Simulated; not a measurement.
# How long does CCSD(T) take for Si2NH5Cl2?

Si2NH5Cl2 (SMILES Cl[SiH2]N[SiH2]Cl) has 10 atoms, and is taken here as neutral and with spin multiplicity 1. A run at the CCSD(T)/def2-TZVPP level (269 basis functions) needed 2.8 min, on 4 threads of an Arm Neoverse V2. Every run below took under five minutes.

Neighbour distances: Si–Cl 2.06 Å, Si–N 1.71 Å, Si–H 1.48 Å, N–H 1.01 Å. Single points, computed with an electronic-structure code. Each run used 4 threads of an Arm Neoverse V2.

| Method | Basis | Energy (hartree) | Correlation energy (hartree) | HOMO–LUMO gap (eV) | Dipole (D) | Wall time | Notes |
| --- | --- | --- | --- | --- | --- | --- | --- |
| BLYP-D4 | def2-TZVPP (269 functions) | −1557.35976 | – | 6.14 | – | 2.4 s |  |
| revPBE-D4 | def2-TZVPP (269 functions) | −1557.08891 | – | 6.22 | – | 2.4 s |  |
| B97M-V | def2-TZVPP (269 functions) | −1556.98486 | – | 6.78 | – | 10 s |  |
| r²SCAN-D4 | def2-TZVPP (269 functions) | −1557.23864 | – | 6.89 | 1.03 | 6.0 s | also forces |
| HSE06-D4 | def2-TZVPP (269 functions) | −1556.74271 | – | 7.61 | – | 4.3 s |  |
| PBE0-D4 | def2-TZVPP (269 functions) | −1556.77486 | – | 8.38 | – | 4.1 s |  |
| r²SCANh-D4 | def2-TZVPP (269 functions) | −1557.23108 | – | 7.68 | – | 6.5 s |  |
| B2PLYP | def2-TZVPP (269 functions) | −1556.83583 | – | – | – | 6.5 s | 21 frozen orbitals |
| MP2 | def2-QZVPP (487 functions) | −1555.42487 | −0.90344 | – | – | 22 s | 21 frozen orbitals |
| RPA@PBE | def2-TZVPP (269 functions) | −1555.81891 | −1.41251 | – | – | 6.0 s | 21 frozen orbitals |
| CCSD(T) | def2-TZVPP (269 functions) | −1555.40428 | −0.92994 | – | – | 2.8 min | 21 frozen orbitals |

At the same numerical settings on the same kind of machine, B2PLYP/def2-TZVPP took about 2.7 times as long as BLYP-D4/def2-TZVPP, RPA@PBE/def2-TZVPP about 2.5 times and CCSD(T)/def2-TZVPP about 71 times. No ratio to BLYP-D4/def2-TZVPP is drawn for r²SCAN-D4/def2-TZVPP or MP2/def2-QZVPP, since the runs differ in settings.

The CCSD(T)/def2-TZVPP run was launched with `dft run in.yaml --threads 4 --pin off --events-out ev --progress --plain --max-ram 10444MiB`.

Each time is the wall time of a single run on a host shared with other jobs, which makes it rough. The program was a development build of December 2026, and later builds may differ in speed. Unless noted, its times include a search for a lower state from other starts. The results hold for the settings shown, and need not be converged.
